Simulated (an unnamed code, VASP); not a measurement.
# Timings for GaB: PBE and more

The system is a crystal of composition GaB.

Cell: 2 atoms, space group P4/mmm, edges of 2.718, 2.718 and 3.236 Å, angles of 90°, 11.96 Å³ per atom. Single points with forces and stress, computed with the unnamed code. Settings: no spin polarisation.

| Method | Basis | k mesh | Gap (eV) | Pressure (GPa) | Wall time | Hardware | Notes |
| --- | --- | --- | --- | --- | --- | --- | --- |
| PBE | all-electron LAPW | 6×6×5 | none | 0.1 | 6.3 s | 1 thread, Intel Xeon at 2.5 GHz (Skylake/Cascade Lake) |  |
| r²SCAN | PAW, 500 eV | 6×6×5 | none | −2.9 | 1.5 s | 2 threads, Intel Xeon Platinum 8375C (Ice Lake) | also bands on a path |
| HF | PAW, 420 eV | 5×5×4 | none | 4.8 | 11 s | 1 × NVIDIA H100 + 2 threads, AMD EPYC 7R13 (Zen 3) | also fields on a grid |
| r²SCAN0 | PAW, 500 eV | 5×5×4 | none | −6.3 | 9.9 s | 1 × NVIDIA H100 + 2 threads, AMD EPYC 7R13 (Zen 3) |  |
| r²SCAN0 | PAW, 500 eV | 6×6×5 | none | −4.3 | 17 s | 2 threads, Intel Xeon Platinum 8375C (Ice Lake) |  |
| r²SCAN50 | PAW, 500 eV | 5×5×4 | none | −7.6 | 10 s | 1 × NVIDIA H100 + 2 threads, AMD EPYC 7R13 (Zen 3) |  |
| r²SCANh | PAW, 500 eV | 5×5×4 | none | −5.4 | 7.3 s | 1 × NVIDIA H100 + 2 threads, AMD EPYC 7R13 (Zen 3) |  |

No ratio to PBE is drawn for the higher levels, since the runs differ in hardware and settings.

The starting cell is the same as above. Relaxations of cell and atoms, run with VASP 6.6.1. Settings: plane waves to 600 eV with PAW (B, Ga_d); no spin polarisation.

| Method | k mesh | Relaxed volume (Å³/atom) | Gap (eV) |
| --- | --- | --- | --- |
| PBE | 10×10×8 | 11.99 | none |
| HF | 5×5×4 | 12.44 | none |
| HSE06 | 5×5×4 | 11.54 | none |

HF and HSE06 include a first step with PBE.

Each step of the HSE06 run was launched with `mpirun -np 1 vasp_std > vasp.out`.

Each time is the wall time of a single run on a host shared with other jobs, which makes it rough. Other jobs may have used the GPU too. The unnamed code was a development build of December 2026, and later builds may differ in speed. The 5×5×4 mesh is coarse, and a denser one would cost more. Results belong to these settings; their convergence is not shown here.
